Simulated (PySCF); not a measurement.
# C6H5FO at 2 levels of theory: results, times and hardware

C6H5FO (SMILES C=C(C)c1c(F)c1=O) has 13 atoms, and is taken here as neutral and with spin multiplicity 1. An NMR calculation at the B3LYP/aug-cc-pVDZ level (229 basis functions) needed 50 s in PySCF, on 1 thread of an Intel Xeon Platinum 8488C (Sapphire Rapids). Every run below took under a minute.

Neighbour distances: C–F 1.32 Å, C–O 1.19 Å, C–C 1.34 to 1.50 Å, C–H 1.08 to 1.09 Å. NMR calculations with field gradients, computed with PySCF 2.14.0 (with in-house routines). Settings: density fitting. Each run used 1 thread of an Intel Xeon Platinum 8488C (Sapphire Rapids).
- B3LYP (aug-cc-pVDZ, 229 functions): 50 s; mean C shielding 75.3 ppm, mean H shielding 28.17 ppm, HOMO–LUMO gap 5.01 eV
- PBE0 (pcSseg-1, 161 functions): 21 s; mean C shielding 61.8 ppm, mean H shielding 27.90 ppm, HOMO–LUMO gap 5.53 eV

No cost ratio is given, since the runs differ in settings.

Times are wall-clock times, each measured once on a shared host, where other jobs can slow it. Results belong to these settings; their convergence is not shown here.
